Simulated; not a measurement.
# The cost of calculations on C7O2

C7O2 (SMILES O=C=C=C=C=C=C=C=O) has 9 atoms, and is taken here as neutral and with spin multiplicity 1. A geometry optimisation at the PBE0-D4/def2-TZVPP level (279 basis functions) took 47 s, on 4 threads of an Arm Neoverse N1. Every run below took under a minute.

Neighbour distances at the start: C–O 1.18 Å, C–C 1.29 Å. Geometry optimisations, run with an electronic-structure code. Each run used 4 threads of an Arm Neoverse N1.

| Method | Basis | Energy (hartree) | Wall time |
| --- | --- | --- | --- |
| PBE-D4 | def2-SVP (126 functions) | −416.28369 | 6.4 s |
| HF | 6-31G* (135 functions) | −414.58713 | 19 s |
| PBE0-D4 | def2-TZVPP (279 functions) | −416.70670 | 47 s |

No ratio to PBE-D4/def2-SVP is drawn for PBE0-D4/def2-TZVPP, since the runs differ in settings.

The PBE0-D4/def2-TZVPP run was launched with `dft run input.yaml --threads 4 --pin off --max-ram 10240MiB --backend cpu --events-out ev --progress --plain --runs-dir out`.

Times are wall-clock times, each measured once on a shared host, where other jobs can slow it. The times of the program are those of a development build of December 2026. Unless noted, its times include a search for a lower state from other starts. Results belong to these settings; their convergence is not shown here.
